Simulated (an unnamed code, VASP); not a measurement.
# Timings for RbGeF3: PBE, HSE06 and more

The system is a crystal of composition RbGeF3. A run at the HSE06 level (5 atoms, 4×4×4 k mesh) needed 32 s in the unnamed code, on 2 threads of an Intel Xeon 6975P-C (Granite Rapids).

Cell: 5 atoms, space group Pm-3m, edges of 4.424 Å, angles of 90°, 17.32 Å³ per atom. Single points with forces, stress and bands on a path, run with the unnamed code. Settings: no spin polarisation. Each one ran with 2 threads of an Intel Xeon 6975P-C (Granite Rapids).

| Method | Basis | k mesh | Gap (eV) | Pressure (GPa) | Wall time | Notes |
| --- | --- | --- | --- | --- | --- | --- |
| PBE | PAW, 420 eV | 6×6×6 | 1.82 | 2.5 | 1.5 s | also fields on a grid |
| r²SCAN | PAW, 500 eV | 6×6×6 | 2.06 | 0.0 | 3.9 s |  |
| HSE06 | PAW, 420 eV | 4×4×4 | 2.74 | 1.3 | 32 s |  |

No ratio to PBE is drawn for r²SCAN or HSE06, since the runs differ in settings.

The cell is the same as above. Single points, run with VASP 6.6.1. Settings: plane waves to 520 eV with PAW (F, Ge_d, Rb_sv); no spin polarisation.

| Method | k mesh | Gap (eV) | Pressure (GPa) | Hardware | Notes |
| --- | --- | --- | --- | --- | --- |
| PBE | 6×6×6 | 1.80 | 2.4 | 1 MPI rank, Intel Xeon 6975P-C (Granite Rapids) | also fields on a grid |
| r²SCAN | 6×6×6 | 2.06 | −0.1 | 1 MPI rank, Intel Xeon 6975P-C (Granite Rapids) |  |
| HSE06 | 4×4×4 | 2.72 | 1.3 | 4 MPI ranks, Intel Xeon Platinum 8488C (Sapphire Rapids) | PRECFOCK = Fast; also fields on a grid |

From PBE to r²SCAN the gap goes from 1.80 to 2.06 eV.

Starting cell: 5 atoms, space group Pm-3m, edges of 4.412 Å, angles of 90°, 17.18 Å³ per atom. Relaxation of cell and atoms, run with the unnamed code. Settings: plane waves to 500 eV with PAW; a 6×6×6 k mesh; no spin polarisation. r²SCAN+rVV10 took 15 s on 2 threads of an AMD EPYC 7R13 (Zen 3). Result: relaxed volume 17.04 Å³/atom, gap 1.95 eV.

The HSE06 (unnamed code) run was launched with `dft run input.yaml --threads 2 --pin off --max-ram 2211MiB --backend cpu --events-out ev --progress --plain --runs-dir out`.

Times are wall-clock times, each measured once on a shared host, where other jobs can slow it. The unnamed code was a development build of December 2026, and later builds may differ in speed. Gaps are read on the k mesh, which can miss the band edges. The results hold for the settings shown, and need not be converged.
